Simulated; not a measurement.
# What PBE and PBE0 cost for C24H18O8S6

C24H18O8S6 (SMILES Sc1sc(-c2sc(-c3sc(-c4sc(S)c5c4OCCO5)c4c3OCCO4)c3c2OCCO3)c2c1OCCO2) has 56 atoms, and is taken here as neutral and with spin multiplicity 3, which need not be its ground state. A run at the PBE0-D4/def2-SVP level (646 basis functions) finished in 24 s, on one NVIDIA H100 GPU and 2 threads of an AMD EPYC 7R13 (Zen 3).

Neighbour distances include: C–S 1.75 to 1.76 Å, C–O 1.36 to 1.43 Å, C–C 1.39 to 1.52 Å, S–H 1.37 Å. Single points, computed with an electronic-structure code. Settings: def2-SVP (646 functions); unrestricted; no search from other starts; density fitting. Hardware for each run: one NVIDIA H100 GPU and 2 threads of an AMD EPYC 7R13 (Zen 3).

| Method | Energy (hartree) | Wall time | Notes |
| --- | --- | --- | --- |
| PBE-D4 | −3911.65128 | 15 s | started from an earlier run |
| PBE0-D4 | −3911.86431 | 24 s |  |

No cost ratio is given, since the runs differ in settings. A busy host probably lengthened the run of PBE-D4.

The PBE0-D4 run was launched with `dft run in.yaml --threads 2 --pin off --events-out ev --progress --plain --max-ram 32768MiB --backend cuda --devices 0, --max-vram 18GiB`.

Times are wall-clock times, each measured once on a host shared with other jobs, which makes it rough. Other jobs may have used the GPU too. The program was a development build of December 2026, and later builds may differ in speed. Results belong to these settings; their convergence is not shown here.
